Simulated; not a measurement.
# What PBE and r²SCAN cost for Ti3VO8

The system is a crystal of composition Ti3VO8. A run at the r²SCAN level (12 atoms, 8×8×8 k mesh) needed 2.9 min, on 4 threads of an Intel Xeon Platinum 8488C (Sapphire Rapids).

Cell: 12 atoms, space group Immm, edges of 5.482 Å, angles of 115.1°, 106.9° and 106.5°, 10.49 Å³ per atom. Single points with forces, stress, bands on a path, DOS, populations and fields on a grid, run with an electronic-structure code. Settings: an 8×8×8 k mesh; spin-polarised. Each one ran with 4 threads of an Intel Xeon Platinum 8488C (Sapphire Rapids).

| Method | Basis | Gap (eV) | Pressure (GPa) | Largest force (eV/Å) | Net moment (μB) | Wall time | Notes |
| --- | --- | --- | --- | --- | --- | --- | --- |
| PBE | PAW, 420 eV | none | 0.0 | 0.009 | 1.00 | 55 s | started from an earlier run |
| r²SCAN | PAW, 500 eV | 0.11 | −4.5 | 0.421 | 1.00 | 2.9 min |  |

No ratio is drawn from the two times, since the runs differ in settings.

The r²SCAN run was launched with `dft run input.yaml --threads 4 --pin off --max-ram 8192MiB --backend cpu --events-out ev --progress --plain --runs-dir out`.

Each time is the wall time of a single run on a host shared with other jobs, which makes it rough. The program was a development build of December 2026, and later builds may differ in speed. With spin, its times can include a search for a lower state. Gaps are read on the k mesh, which can miss the band edges. Some runs may not have reached the lowest state. Results belong to these settings; their convergence is not shown here.
